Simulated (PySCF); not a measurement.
Pb2 at 4 levels of theory: results, times and hardware

Pb2 has 2 atoms, and is taken here with a charge of +2 and with spin multiplicity 1. A run at the TPSS level (52 basis functions) needed 2.2 s in PySCF, on 2 threads of an Arm Neoverse V1, building on an earlier run. Every run below took under ten seconds.

Neighbour distances: Pb–Pb 3.56 Å. Single points with forces, run with PySCF 2.14.0. Settings: Pb def2-SVP with ECP60 (52 functions); density fitting; started from an earlier run. Each run used 2 threads of an Arm Neoverse V1.

Method  Energy (hartree)  HOMO–LUMO gap (eV)  Wall time
PBE     −385.13520        0.60                1.6 s
revPBE  −385.24347        0.64                1.5 s
TPSS    −384.96328        0.77                2.2 s
HF      −383.06706        6.30                0.70 s

No ratio to PBE is drawn for TPSS, because of a start from an earlier run.

The TPSS run was launched with:
    OMP_NUM_THREADS=2 python run.py

Each time is the wall time of a single run on a shared host, where other jobs can slow it. The results hold for the settings shown, and need not be converged.
